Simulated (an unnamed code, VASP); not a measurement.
# Timings for Na2BrCl: PBE, G₀W₀@PBE and more

The system is a crystal of composition Na2BrCl. A run at the G₀W₀@PBE level (4 atoms, 4×4×4 k mesh) needed 25 min in the unnamed code, on 2 threads of an Arm Neoverse V1.

Cell: 4 atoms, space group R-3m, edges of 7.080 Å, angles of 33.6°, 24.14 Å³ per atom. Single points, computed with the unnamed code. Settings: no spin polarisation.

| Method | Basis | k mesh | Gap (eV) | Pressure (GPa) | Wall time | Hardware | Notes |
| --- | --- | --- | --- | --- | --- | --- | --- |
| PBE | PAW, 420 eV | 8×8×8 | 4.29 | 1.1 | 5.3 s | 2 threads, Arm Neoverse V1 | also forces, stress and bands on a path |
| r²SCAN | PAW, 500 eV | 6×6×6 | 5.06 | 0.0 | 5.4 s | 2 threads, Arm Neoverse V1 | also forces and stress |
| HSE06 | PAW, 420 eV | 4×4×4 | 5.53 | 0.6 | 36 s | 4 threads, Arm Neoverse V1 | also forces, stress, bands on a path and fields on a grid |
| PBE0 | PAW, 420 eV | 6×6×6 | 6.23 | 0.5 | 3.6 min | 2 threads, Arm Neoverse V1 | also forces, stress, bands on a path and fields on a grid |
| G₀W₀@HSE06 | PAW, 420 eV | 4×4×4 | 7.48 | – | 10 min | 2 threads, Arm Neoverse V1 | 363 empty bands; screening to 140 eV; contour deformation |
| G₀W₀@LDA | PAW, 420 eV | 4×4×4 | 6.66 | – | 5.3 min | 2 threads, Arm Neoverse V1 | 363 empty bands; screening to 140 eV; contour deformation |
| G₀W₀@PBE | PAW, 420 eV | 4×4×4 | 6.97 | – | 25 min | 2 threads, Arm Neoverse V1 | 715 empty bands; screening to 220 eV; contour deformation |

No ratio to PBE is drawn for the higher levels, since the runs differ in hardware or settings. The 7.48 eV of G₀W₀@HSE06 is a quasiparticle gap; its starting point has 5.53 eV.

Starting cell: 4 atoms, space group R-3m, edges of 7.061 Å, angles of 33.5°, 23.90 Å³ per atom. Relaxations of cell and atoms, computed with VASP 6.6.1. Settings: no spin polarisation.

| Method | Basis | k mesh | Relaxed volume (Å³/atom) | Gap (eV) |
| --- | --- | --- | --- | --- |
| LDA | PAW (Br, Cl, Na_pv), 600 eV | 9×9×9 | 22.32 | 4.16 |
| r²SCAN | PAW (Br, Cl, Na_pv), 550 eV | 6×6×6 | 23.99 | 5.12 |

The G₀W₀@PBE run was launched with `dft run input.yaml --threads 2 --pin off --max-ram 2211MiB --backend cpu --events-out ev --progress --plain --runs-dir out`.

Each time is the wall time of a single run on a host shared with other jobs, which makes it rough. The times of the unnamed code are those of a development build of December 2026. Gaps are read on the k mesh, which can miss the band edges. Results belong to these settings; their convergence is not shown here.
